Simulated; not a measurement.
# Au2O2: results and run times by method

Au2O2 has 4 atoms, and is taken here as neutral and with spin multiplicity 1. A run at the PBE0-D4/def2-TZVPD level (166 basis functions) took 9.5 s, on 4 threads of an Intel Xeon at 2.5 GHz, building on an earlier run. Every run below took under ten seconds.

Neighbour distances: Au–Au 2.57 Å, Au–O 2.10 Å, O–O 1.31 Å. Single points, run with an electronic-structure code. Settings: def2-TZVPD (166 functions); no search from other starts; core potential; started from an earlier run. Hardware for each run: 4 threads of an Intel Xeon at 2.5 GHz.
- PBE-D4: 2.8 s; energy −421.80704 hartree
- r²SCAN-D4: 6.0 s; energy −421.89302 hartree
- PBE0-D4: 9.5 s; energy −421.66138 hartree, HOMO–LUMO gap 1.44 eV

No ratio to PBE-D4 is drawn for r²SCAN-D4 or PBE0-D4, because of a start from an earlier run.

The PBE0-D4 run was launched with `dft run in.yaml --threads 4 --pin off --events-out ev --progress --plain --max-ram 3916MiB`.

Each time is the wall time of a single run on a host shared with other jobs, which makes it rough. The program was a development build of December 2026, and later builds may differ in speed. Results belong to these settings; their convergence is not shown here.
